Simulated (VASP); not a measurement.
# TaWSi4: results and run times by method

The system is a crystal of composition TaWSi4. A run at the r²SCAN level (6 atoms, 8×8×8 k mesh) took 12 min in VASP, with 1 MPI rank on an AMD EPYC (Zen 5).

Cell: 6 atoms, space group Cmmm, edges of 4.623, 4.623 and 4.610 Å, angles of 90°, 90° and 120.1°, 14.20 Å³ per atom. Single points with forces and stress, run with VASP 6.6.1. Settings: an 8×8×8 k mesh; no spin polarisation.

| Method | Basis | Gap (eV) | Pressure (GPa) | Largest force (eV/Å) | Wall time | Hardware | Notes |
| --- | --- | --- | --- | --- | --- | --- | --- |
| PBE | PAW (Si, Ta_pv, W_sv), 500 eV | none | 0.1 | 0.005 | 3.4 min | 1 MPI rank, Intel Xeon | also fields on a grid |
| r²SCAN | PAW (Si, Ta_pv, W_sv), 550 eV | none | −3.7 | 0.059 | 12 min | 1 MPI rank, AMD EPYC (Zen 5) |  |

No ratio is drawn from the two times, since the runs differ in hardware and settings. The time of r²SCAN includes a first step with PBE, which took 2.8 min.

Each step of the r²SCAN run was launched with `mpirun -np 1 vasp_std > vasp.out`.

Times are wall-clock times, each measured once on a host shared with other jobs, which makes it rough. The results hold for the settings shown, and need not be converged.
